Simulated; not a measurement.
# What BLYP and CCSD(T) cost for CH6BNOSi

CH6BNOSi (SMILES BOC=N[SiH3]) has 11 atoms, and is taken here as neutral and with spin multiplicity 1. A run at the CCSD(T)/def2-TZVPP level (250 basis functions) took 95 s, on 4 threads of an Arm Neoverse V2.

Neighbour distances include: Si–N 1.75 Å, C–O 1.38 Å, B–O 1.36 Å, C–N 1.24 Å. Single points, computed with an electronic-structure code. Hardware for each run: 4 threads of an Arm Neoverse V2.

| Method | Basis | Energy (hartree) | Correlation energy (hartree) | HOMO–LUMO gap (eV) | Dipole (D) | Wall time | Notes |
| --- | --- | --- | --- | --- | --- | --- | --- |
| BLYP-D4 | def2-TZVPP (250 functions) | −486.09979 | – | 4.05 | – | 1.8 s |  |
| revPBE-D4 | def2-TZVPP (250 functions) | −486.04296 | – | 4.08 | – | 1.5 s |  |
| B97M-V | def2-TZVPP (250 functions) | −486.04797 | – | 4.77 | – | 7.5 s |  |
| r²SCAN-D4 | def2-TZVPP (250 functions) | −486.00723 | – | 4.63 | 1.36 | 3.5 s | also forces |
| BHLYP-D4 | def2-TZVPP (250 functions) | −486.05141 | – | 8.86 | – | 2.2 s |  |
| HSE06-D4 | def2-TZVPP (250 functions) | −485.77543 | – | 5.67 | – | 2.3 s |  |
| PBE0-D4 | def2-TZVPP (250 functions) | −485.79293 | – | 6.46 | – | 2.1 s |  |
| B2PLYP | def2-TZVPP (250 functions) | −485.87196 | – | – | – | 3.9 s | 9 frozen orbitals |
| MP2 | def2-QZVPP (478 functions) | −485.30726 | −0.87186 | – | – | 15 s | 9 frozen orbitals |
| RPA@PBE | def2-TZVPP (250 functions) | −485.71562 | −1.36323 | – | – | 4.0 s | 9 frozen orbitals |
| CCSD(T) | def2-TZVPP (250 functions) | −485.30628 | −0.88933 | – | – | 95 s | 9 frozen orbitals |

On like hardware and at like settings, B2PLYP/def2-TZVPP took about 2.2 times as long as BLYP-D4/def2-TZVPP, RPA@PBE/def2-TZVPP about 2.3 times and CCSD(T)/def2-TZVPP about 54 times. No ratio to BLYP-D4/def2-TZVPP is drawn for r²SCAN-D4/def2-TZVPP or MP2/def2-QZVPP, since the runs differ in settings.

The CCSD(T)/def2-TZVPP run was launched with `dft run in.yaml --threads 4 --pin off --events-out ev --progress --plain --max-ram 10444MiB`.

Each time is the wall time of a single run on a host shared with other jobs, which makes it rough. The times of the program are those of a development build of December 2026. Unless noted, its times include a search for a lower state from other starts. The results hold for the settings shown, and need not be converged.
